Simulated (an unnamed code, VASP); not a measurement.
CsBr at 10 levels of theory: results, times and hardware

The system is a crystal of composition CsBr. A run at the G₀W₀+BSE@PBE level (2 atoms, 3×3×3 k mesh) needed 5.2 min in VASP, with 1 MPI rank on an Intel Xeon Platinum 8488C (Sapphire Rapids).

Cell: 2 atoms, space group Fm-3m, edges of 5.177 Å, angles of 60°, 49.07 Å³ per atom. Single points, computed with VASP 6.6.1. Settings: no spin polarisation.

Method        Basis                          k mesh  Gap (eV)  Lowest direct exciton (eV)  Pressure (GPa)  Correlation energy (eV/atom)  Wall time  Hardware                                                 Notes
PBE           PAW (Br_GW, Cs_sv_GW), 450 eV  4×4×4   4.34      –                           0.3             –                             25 s       1 MPI rank, AMD EPYC 7R13 (Zen 3)
r²SCAN        PAW (Br, Cs_sv), 550 eV        6×6×6   4.89      –                           0.0             –                             1.7 min    1 MPI rank, Intel Xeon Platinum 8259CL (Cascade Lake)
PBE0          PAW (Br, Cs_sv), 520 eV        3×3×3   6.17      –                           0.1             –                             82 s       1 MPI rank, AMD EPYC 9R45 (Zen 5)
RPA@PBE       PAW (Br_GW, Cs_sv_GW), 350 eV  3×3×3   –         –                           –               −10.846                       28 min     1 MPI rank, AMD EPYC 9R45 (Zen 5)                        response to 250 eV, extrapolated; PRECFOCK = Fast
G₀W₀@PBE      PAW (Br_GW, Cs_sv_GW), 450 eV  3×3×3   6.69      –                           –               –                             3.4 min    1 MPI rank, Intel Xeon Platinum 8488C (Sapphire Rapids)  338 bands; screening to 100 eV; PRECFOCK = Fast
G₀W₀@r²SCAN   PAW (Br_GW, Cs_sv_GW), 450 eV  4×4×4   6.98      –                           –               –                             13 min     1 MPI rank, Intel Xeon Platinum 8488C (Sapphire Rapids)  247 bands; screening to 150 eV; PRECFOCK = Fast
evGW₀@LDA     PAW (Br_GW, Cs_sv_GW), 450 eV  4×4×4   6.95      –                           –               –                             60 min     1 MPI rank, AMD EPYC 7R13 (Zen 3)                        338 bands; screening to 100 eV; 4 iterations; PRECFOCK = Fast
G₀W₀+BSE@PBE  PAW (Br_GW, Cs_sv_GW), 450 eV  3×3×3   6.83      5.48                        –               –                             5.2 min    1 MPI rank, Intel Xeon Platinum 8488C (Sapphire Rapids)  614 bands; screening to 150 eV; BSE over 3 filled and 4 empty bands; PRECFOCK = Fast in GW

No ratio to PBE is drawn for the higher levels, since the runs differ in hardware or settings. The 6.69 eV of G₀W₀@PBE is a quasiparticle gap; its starting point has 4.33 eV. The exciton of G₀W₀+BSE@PBE is to be compared with that run's direct quasiparticle gap of 6.83 eV. The times of r²SCAN and PBE0 include a first step with PBE, which took 24 s and 6.5 s. Of the 5.2 min for G₀W₀+BSE@PBE, the GW step itself took 4.0 min and the BSE step took 5.7 s.

Another cell: 2 atoms, space group Fm-3m, edges of 5.172 Å, angles of 60°, 48.91 Å³ per atom. Single points, computed with the unnamed code. Settings: no spin polarisation.

Method    Basis        k mesh  Gap (eV)  Pressure (GPa)  Hardware                                            Notes
PBE       PAW, 420 eV  4×4×4   4.35      0.4             4 threads, Arm Neoverse N1                          also forces and stress
r²SCAN    PAW, 500 eV  6×6×6   4.91      0.0             2 threads, Arm Neoverse V1                          also forces, stress and bands on a path
HSE06     PAW, 420 eV  4×4×4   5.47      0.2             4 threads, Arm Neoverse N1                          also forces and stress
G₀W₀@PBE  PAW, 420 eV  4×4×4   6.81      –               2 threads, Arm Neoverse V2                          675 empty bands; screening to 210 eV; contour deformation
G₀W₀@PBE  PAW, 420 eV  4×4×4   6.79      –               1 × NVIDIA H100 + 2 threads, AMD EPYC 7R13 (Zen 3)  536 empty bands; screening to 180 eV; contour deformation

No ratio to PBE is drawn for the higher levels, because of different hardware or settings or a very short run. From PBE to HSE06 the gap goes from 4.35 to 5.47 eV. The 6.81 eV of G₀W₀@PBE (CPU) is a quasiparticle gap; its starting point has 4.35 eV.

Starting cell: 2 atoms, space group Fm-3m, edges of 5.226 Å, angles of 60°, 50.46 Å³ per atom. Relaxations of cell and atoms, computed with VASP 6.6.1. Settings: a 6×6×6 k mesh; no spin polarisation.

Method  Basis                    Relaxed volume (Å³/atom)  Gap (eV)  Wall time  Hardware
PBEsol  PAW (Br, Cs_sv), 500 eV  46.68                     4.32      47 s       1 MPI rank, Intel Xeon Platinum 8488C (Sapphire Rapids)
r²SCAN  PAW (Br, Cs_sv), 600 eV  49.01                     4.89      3.0 min    1 MPI rank, Intel Xeon 6975P-C (Granite Rapids)

No cost ratio is given, since the runs differ in hardware and settings. The time of r²SCAN includes a first step with PBE, which took 9.8 s. A busy host probably lengthened the run of r²SCAN.

Starting cell: 2 atoms, space group Fm-3m, edges of 5.172 Å, angles of 60°, 48.91 Å³ per atom. Relaxation of cell and atoms, run with VASP 6.6.1. Settings: plane waves to 500 eV with PAW (Br, Cs_sv); a 4×4×4 k mesh; no spin polarisation. HSE06 took 36 min with 1 MPI rank on an Intel Xeon Platinum 8375C (Ice Lake). Result: relaxed volume 49.70 Å³/atom, gap 5.42 eV.

The time of HSE06 includes a first relaxation with PBE, which took 40 s.

Each step of the G₀W₀+BSE@PBE run was launched with:
    mpirun -np 1 vasp_std > vasp.out

Each time is the wall time of a single run on a host shared with other jobs, which makes it rough. Gaps are read on the k mesh, which can miss the band edges. Results belong to these settings; their convergence is not shown here.
